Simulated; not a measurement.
C5H7N2O2 at 2 levels of theory: results, times and hardware

C5H7N2O2 (SMILES Cc1c[nH+]c(OC=O)[nH]1) has 16 atoms, and is taken here with a charge of +1 and with spin multiplicity 1. A run at the r²SCAN-D4/def2-SVP level (161 basis functions) needed 1.9 s, on 4 threads of an Arm Neoverse V2.

Neighbour distances include: C–O 1.18 to 1.37 Å, C–N 1.33 to 1.38 Å, C–C 1.36 to 1.47 Å, N–H 1.01 to 1.02 Å. Single points, run with an electronic-structure code. Each run used 4 threads of an Arm Neoverse V2.

Method     Basis                     Energy (hartree)  Wall time  Notes
r²SCAN-D4  def2-SVP (161 functions)  −453.89849        1.9 s      no search from other starts
HF         STO-3G (52 functions)     −446.11272        0.20 s

No cost ratio is given, since the runs differ in settings.

The r²SCAN-D4/def2-SVP run was launched with:
    dft run input.yaml --threads 4 --pin off --max-ram 7830MiB --events-out events.jsonl --progress --plain --runs-dir runs

Each time is the wall time of a single run on a shared host, where other jobs can slow it. The times of the program are those of a development build of December 2026. Unless noted, its times include a search for a lower state from other starts. Results belong to these settings; their convergence is not shown here.
